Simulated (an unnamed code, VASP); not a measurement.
# What PBE cost for BaAg2Ge2

The system is a crystal of composition BaAg2Ge2.

Starting cell: 5 atoms, space group I4/mmm, edges of 6.250 Å, angles of 137°, 137° and 62.4°, 22.42 Å³ per atom. Relaxations of cell and atoms, computed with the unnamed code. Settings: no spin polarisation.
- PBE (plane waves to 420 eV with PAW (an earlier set); 8×8×8 mesh): 38 s on 2 threads of an Arm Neoverse V2; relaxed volume 23.54 Å³/atom, no gap
- PBE (plane waves to 420 eV with PAW; 12×12×12 mesh): 2.0 min on 1 thread of an Intel Xeon 6975P-C (Granite Rapids); relaxed volume 23.53 Å³/atom, no gap
- PBEsol (plane waves to 420 eV with PAW (an earlier set); 8×8×8 mesh): 35 s on 2 threads of an Arm Neoverse V2; relaxed volume 22.12 Å³/atom, no gap

No ratio to PBE (8×8×8 mesh) is drawn for PBE (12×12×12 mesh) or PBEsol, because of different hardware or settings or possibly different numbers of steps.

Another cell: 5 atoms, space group I4/mmm, edges of 4.649, 4.649 and 6.344 Å, angles of 68.5°, 68.5° and 90°, 23.46 Å³ per atom. Single point with forces and stress, computed with VASP 6.6.1. Settings: plane waves to 550 eV with PAW (Ag, Ba_sv, Ge_d); a 6×6×6 k mesh; no spin polarisation; r²SCAN with 1 MPI rank on an AMD EPYC 7R13 (Zen 3). Result: no gap, pressure −0.9 GPa, largest force 0.316 eV/Å.

r²SCAN includes a first step with PBE.

Each step of the r²SCAN run was launched with `mpirun -np 1 vasp_std > vasp.out`.

Times are wall-clock times, each measured once on a host shared with other jobs, which makes it rough. The unnamed code was a development build of December 2026, and later builds may differ in speed. Results belong to these settings; their convergence is not shown here.
